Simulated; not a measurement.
LiGe54: results and run times by method

The system is a supercell of composition LiGe54 with a charge of +1 per cell. A run at the HSE06 level (55 atoms, 1×1×1 shifted k mesh) needed 34 s, on one NVIDIA H100 GPU and 2 threads of an AMD EPYC 7R13 (Zen 3). Every run below took under a minute.

Cell: 55 atoms, edges of 12.032 Å, angles of 60°, 22.40 Å³ per atom. Single points with forces, computed with an electronic-structure code. Settings: no spin polarisation. Each one ran with one NVIDIA H100 GPU and 2 threads of an AMD EPYC 7R13 (Zen 3).

Method  Basis                         k mesh         Gap (eV)  Largest force (eV/Å)  Wall time
PBE     PAW (an earlier set), 420 eV  2×2×2 shifted  0.36      0.104                 5.0 s
r²SCAN  PAW (an earlier set), 500 eV  1×1×1 shifted  0.66      0.059                 4.4 s
HSE06   PAW (an earlier set), 420 eV  1×1×1 shifted  –         0.042                 34 s

No ratio to PBE is drawn for r²SCAN or HSE06, since the runs differ in settings. At one k point in this cell, the results of HSE06 may be off.

Each time is the wall time of a single run on a host shared with other jobs, which makes it rough. Other jobs may have used the GPU too. The program was a development build of December 2026, and later builds may differ in speed. Gaps lie between the cell's highest filled and lowest empty level on the k mesh. The results hold for the settings shown, and need not be converged.
